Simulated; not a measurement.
# Timings for C6H9N: HF and r²SCAN

C6H9N (SMILES NC1C2C=CCC12) has 16 atoms, and is taken here as neutral and with spin multiplicity 1. A run at the r²SCAN-D4/def2-SVP level (143 basis functions) took 2.0 s, on 2 threads of an Intel Xeon Platinum 8488C (Sapphire Rapids). Every run below took under ten seconds.

Neighbour distances: C–N 1.43 Å, C–C 1.33 to 1.52 Å, N–H 1.01 Å, C–H 1.08 to 1.09 Å. Single points, run with an electronic-structure code. Each one ran with 2 threads of an Intel Xeon Platinum 8488C (Sapphire Rapids).

| Method | Basis | Energy (hartree) | Wall time | Notes |
| --- | --- | --- | --- | --- |
| r²SCAN-D4 | def2-SVP (143 functions) | −288.36494 | 2.0 s | no search from other starts |
| HF | STO-3G (44 functions) | −283.34580 | 0.30 s |  |

No cost ratio is given, since the runs differ in settings.

The r²SCAN-D4/def2-SVP run was launched with `dft run input.yaml --threads 2 --pin off --max-ram 5220MiB --events-out events.jsonl --progress --plain --runs-dir runs`.

Each time is the wall time of a single run on a shared host, where other jobs can slow it. The times of the program are those of a development build of December 2026. Unless noted, its times include a search for a lower state from other starts. The results hold for the settings shown, and need not be converged.
